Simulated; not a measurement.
# What PBE and CCSD(T) cost for C2F6

C2F6 has 8 atoms, and is taken here with a charge of −1 and with spin multiplicity 2. A run at the CCSD(T)/def2-SVP level (112 basis functions) needed 4.3 min, on 1 thread of an Arm Neoverse V2. Every run below took under five minutes.

Neighbour distances: C–F 1.34 to 1.39 Å, C–C 1.49 Å. No bond of normal length joins C2F5 and F, which come within 1.90 Å. Single points, run with an electronic-structure code. Settings: def2-SVP (112 functions); unrestricted. Each one ran with 1 thread of an Arm Neoverse V2.

| Method | Energy (hartree) | Correlation energy (hartree) | Wall time | Notes |
| --- | --- | --- | --- | --- |
| BLYP | −674.62000 | – | 4.8 s |  |
| PBE | −674.05288 | – | 4.5 s |  |
| r²SCAN | −674.41052 | – | 11 s |  |
| HF | −671.74842 | – | 2.4 s |  |
| B3LYP | −674.68832 | – | 6.6 s |  |
| PBE0-D4 | −674.05207 | – | 7.2 s |  |
| ωB97M-V | −674.52450 | – | 28 s |  |
| B2PLYP | −674.17033 | – | 9.9 s | 8 frozen orbitals |
| MP2 | −673.10124 | −1.35282 | 3.6 s | 8 frozen orbitals |
| RPA@PBE | −673.64519 | −1.98410 | 7.5 s | 8 frozen orbitals |
| CCSD(T) | −673.15016 | −1.40175 | 4.3 min | 8 frozen orbitals |

No ratio to PBE is drawn for the higher levels, because of different settings or searches for a lower state. MP2 gives 97 % of the correlation energy of CCSD(T).

The CCSD(T) run was launched with `dft run input.yaml --threads 1 --pin off --max-ram 3480MiB --events-out events.jsonl --progress --plain --runs-dir runs`.

Each time is the wall time of a single run on a host shared with other jobs, which makes it rough. The times of the program are those of a development build of December 2026. Unless noted, its times include a search for a lower state from other starts. The results hold for the settings shown, and need not be converged.
